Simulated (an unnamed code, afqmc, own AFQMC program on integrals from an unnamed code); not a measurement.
Timings for Si2N: PBE, CCSDT(Q) and more

Si2N has 3 atoms, and is taken here as neutral and with spin multiplicity 4, which need not be its ground state. A run at the CCSDT(Q)/cc-pVTZ level (98 basis functions) needed 2.5 min in the unnamed code, on one NVIDIA H100 GPU and 2 threads of an AMD EPYC 7R13 (Zen 3).

Neighbour distances: Si–N 1.60 to 1.66 Å. Single points, computed with the unnamed code. Settings: unrestricted.

Method    Basis                       Energy (hartree)  Correlation energy (hartree)  Wall time  Hardware                                            Notes
PBE       cc-pVTZ (98 functions)      −633.27618        –                             34 s       1 × NVIDIA H100 + 2 threads, AMD EPYC 7R13 (Zen 3)
revPBE    cc-pVTZ (98 functions)      −633.49797        –                             53 s       1 × NVIDIA H100 + 2 threads, AMD EPYC 7R13 (Zen 3)
r²SCAN    cc-pVTZ (98 functions)      −633.54692        –                             25 s       1 × NVIDIA H100 + 2 threads, AMD EPYC 7R13 (Zen 3)
HF        cc-pVTZ (98 functions)      −632.23755        –                             8.0 s      1 thread, AMD EPYC 7R13 (Zen 3)
B3LYP     cc-pVTZ (98 functions)      −633.65397        –                             23 s       1 × NVIDIA H100 + 2 threads, AMD EPYC 7R13 (Zen 3)
PBE0      cc-pVTZ (98 functions)      −633.31186        –                             24 s       1 × NVIDIA H100 + 2 threads, AMD EPYC 7R13 (Zen 3)
ωB97M-V   cc-pVTZ (98 functions)      −633.55754        –                             24 s       1 × NVIDIA H100 + 2 threads, AMD EPYC 7R13 (Zen 3)
B2PLYP    cc-pVTZ (98 functions)      −633.33978        –                             39 s       1 × NVIDIA H100 + 2 threads, AMD EPYC 7R13 (Zen 3)  11 frozen orbitals
MP2       def2-QZVPP (197 functions)  −632.61723        −0.36373                      61 s       1 thread, Arm Neoverse V2                           11 frozen orbitals
RPA@PBE   cc-pVTZ (98 functions)      −632.80213        −0.65390                      20 s       1 × NVIDIA H100 + 2 threads, AMD EPYC 7R13 (Zen 3)  11 frozen orbitals
CCSD(T)   cc-pVTZ (98 functions)      −632.62052        −0.38296                      78 s       1 × NVIDIA H100 + 2 threads, AMD EPYC 7R13 (Zen 3)  11 frozen orbitals
CCSD(T)   def2-QZVPP (197 functions)  −632.65757        −0.40407                      55 s       1 × NVIDIA H100 + 2 threads, AMD EPYC 7R13 (Zen 3)  11 frozen orbitals
CCSDT(Q)  cc-pVTZ (98 functions)      −632.62897        −0.39140                      2.5 min    1 × NVIDIA H100 + 2 threads, AMD EPYC 7R13 (Zen 3)  11 frozen orbitals

No ratio to PBE/cc-pVTZ is drawn for the higher levels, because of different hardware or settings or searches for a lower state. CCSDT(Q)/cc-pVTZ lies 8.45 millihartree below CCSD(T)/cc-pVTZ. The T1 diagnostic reaches 0.075, so coupled cluster is less dependable here than usual. A busy host probably lengthened several of these runs.

The geometry is the same as above. Single point, computed with afqmc (an in-house AFQMC program). Settings: cc-pVDZ (50 functions); unrestricted; 13 correlated electrons; integrals made beforehand; AFQMC/HF (phaseless, with the HF trial state; statistical error 3.20 millihartree). Result: energy −632.51746 hartree.

The CCSDT(Q)/cc-pVTZ run was launched with:
    dft run in.yaml --threads 2 --pin off --events-out ev --progress --plain --max-ram 24576MiB --backend cuda --devices 0, --max-vram 18GiB

Each time is the wall time of a single run on a shared host, where other jobs can slow it. Other jobs may have used the GPU too. The times of the unnamed code are those of a development build of December 2026. Unless noted, its times include a search for a lower state from other starts. Results belong to these settings; their convergence is not shown here.
